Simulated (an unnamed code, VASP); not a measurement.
# Al15SbO24 at 3 levels of theory: results, times and hardware

The system is a supercell of composition Al15SbO24. A run at the HSE06 level (40 atoms, 1×1×1 shifted k mesh) finished in 16 s in the unnamed code, on one NVIDIA H100 GPU and 4 threads of an AMD EPYC 7R13 (Zen 3).

Cell: 40 atoms, edges of 5.139, 10.279 and 10.279 Å, angles of 55.3°, 8.56 Å³ per atom. Single points with forces, populations and analysis of states, computed with the unnamed code. Settings: a 1×1×1 shifted k mesh; no spin polarisation; symmetry off.

| Method | Basis | Gap (eV) | Largest force (eV/Å) | Wall time | Hardware |
| --- | --- | --- | --- | --- | --- |
| r²SCAN | PAW, 500 eV | 3.87 | 0.151 | 16 s | 4 threads, AMD EPYC 7R13 (Zen 3) |
| HSE06 | PAW, 420 eV | 4.71 | 0.192 | 16 s | 1 × NVIDIA H100 + 4 threads, AMD EPYC 7R13 (Zen 3) |

No ratio is drawn from the two times, since the runs differ in hardware and settings. At one k point in this cell, the results of HSE06 may be off.

Another structure of this composition: 40 atoms, edges of 6.999 Å, angles of 85.7°, 8.50 Å³ per atom. Single point with forces, stress and fields on a grid, computed with VASP 6.6.1. Settings: plane waves to 520 eV with PAW (Al, O, Sb); a 3×3×3 k mesh; no spin polarisation. PBE result: gap 3.28 eV, pressure 18.0 GPa, largest force 0.075 eV/Å.

A busy host probably lengthened the run of PBE.

The HSE06 run was launched with `dft run in.yaml --threads 4 --pin off --max-ram 61750MiB --runs-dir r --events-out ev --progress --plain --backend cuda --devices 0, --max-vram 37GiB`.

Times are wall-clock times, each measured once on a host shared with other jobs, which makes it rough. Other jobs may have used the GPU too. The unnamed code was a development build of December 2026, and later builds may differ in speed. Gaps lie between the cell's highest filled and lowest empty level on the k mesh. The 1×1×1 mesh is coarse, and a denser one would cost more. The results hold for the settings shown, and need not be converged.
